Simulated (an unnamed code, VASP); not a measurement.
# The cost of calculations on TlAlS3

The system is a crystal of composition TlAlS3. A relaxation of cell and atoms at the r²SCAN+rVV10 level (10 atoms, 4×4×4 k mesh) took 92 s in the unnamed code, on 4 threads of an Arm Neoverse V1.

Starting cell: 10 atoms, space group R3c, edges of 6.715 Å, angles of 56.7°, 19.79 Å³ per atom. Relaxation of cell and atoms, computed with the unnamed code. Further output: fields on a grid. Settings: plane waves to 500 eV with PAW; a 4×4×4 k mesh; no spin polarisation. r²SCAN+rVV10 took 92 s on 4 threads of an Arm Neoverse V1. Result: relaxed volume 19.86 Å³/atom, gap 1.12 eV.

The cell is the same as at the start above. Single point with forces, stress and fields on a grid, run with VASP 6.6.1. Settings: plane waves to 500 eV with PAW (Al, S, Tl_d); a 4×4×4 k mesh; no spin polarisation; PBEsol. Result: gap 0.67 eV, pressure −0.1 GPa, largest force 0.013 eV/Å.

The r²SCAN+rVV10 run was launched with `dft run input.yaml --threads 4 --pin off --max-ram 4608MiB --backend cpu --events-out ev --progress --plain --runs-dir out`.

Times are wall-clock times, each measured once on a shared host, where other jobs can slow it. The times of the unnamed code are those of a development build of December 2026. Gaps are read on the k mesh, which can miss the band edges. Results belong to these settings; their convergence is not shown here.
